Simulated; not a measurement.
# What HF and r²SCAN cost for AlGeSiH5F

AlGeSiH5F has 9 atoms, and is taken here with a charge of +1 and with spin multiplicity 1. A run at the r²SCAN-D4/def2-SVP level (107 basis functions) took 1.4 s, on 2 threads of an Intel Xeon 6975P-C (Granite Rapids).

Neighbour distances include: Al–Ge 2.76 Å, Al–Si 2.42 Å, Al–F 1.72 Å, Ge–H 1.81 to 1.82 Å. Single points, computed with an electronic-structure code. Each one ran with 2 threads of an Intel Xeon 6975P-C (Granite Rapids).

| Method | Basis | Energy (hartree) | HOMO–LUMO gap (eV) | Wall time | Notes |
| --- | --- | --- | --- | --- | --- |
| r²SCAN-D4 | def2-SVP (107 functions) | −2710.92964 | 4.07 | 1.4 s | no search from other starts |
| HF | STO-3G (46 functions) | −2677.13362 | – | 0.29 s |  |

No cost ratio is given, since the runs differ in settings.

The r²SCAN-D4/def2-SVP run was launched with `dft run input.yaml --threads 2 --pin off --max-ram 4350MiB --events-out events.jsonl --progress --plain --runs-dir runs`.

Times are wall-clock times, each measured once on a host shared with other jobs, which makes it rough. The times of the program are those of a development build of December 2026. Unless noted, its times include a search for a lower state from other starts. The results hold for the settings shown, and need not be converged.
